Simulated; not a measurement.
# Timings for C4H4Cl2: HF and r²SCAN

C4H4Cl2 (SMILES ClC12CC1(Cl)C2) has 10 atoms, and is taken here as neutral and with spin multiplicity 1. A run at the r²SCAN-D4/def2-SVP level (112 basis functions) needed 2.1 s, on 2 threads of an Intel Xeon at 2.7 GHz.

Neighbour distances: C–Cl 1.71 Å, C–C 1.49 to 1.50 Å, C–H 1.08 Å. Single points, computed with an electronic-structure code. Each run used 2 threads of an Intel Xeon at 2.7 GHz.

| Method | Basis | Energy (hartree) | Wall time | Notes |
| --- | --- | --- | --- | --- |
| r²SCAN-D4 | def2-SVP (112 functions) | −1074.59059 | 2.1 s | no search from other starts |
| HF | STO-3G (42 functions) | −1060.99598 | 0.27 s |  |

No cost ratio is given, since the runs differ in settings.

The r²SCAN-D4/def2-SVP run was launched with `dft run input.yaml --threads 2 --pin off --max-ram 4350MiB --events-out events.jsonl --progress --plain --runs-dir runs`.

Times are wall-clock times, each measured once on a shared host, where other jobs can slow it. The times of the program are those of a development build of December 2026. Unless noted, its times include a search for a lower state from other starts. The results hold for the settings shown, and need not be converged.
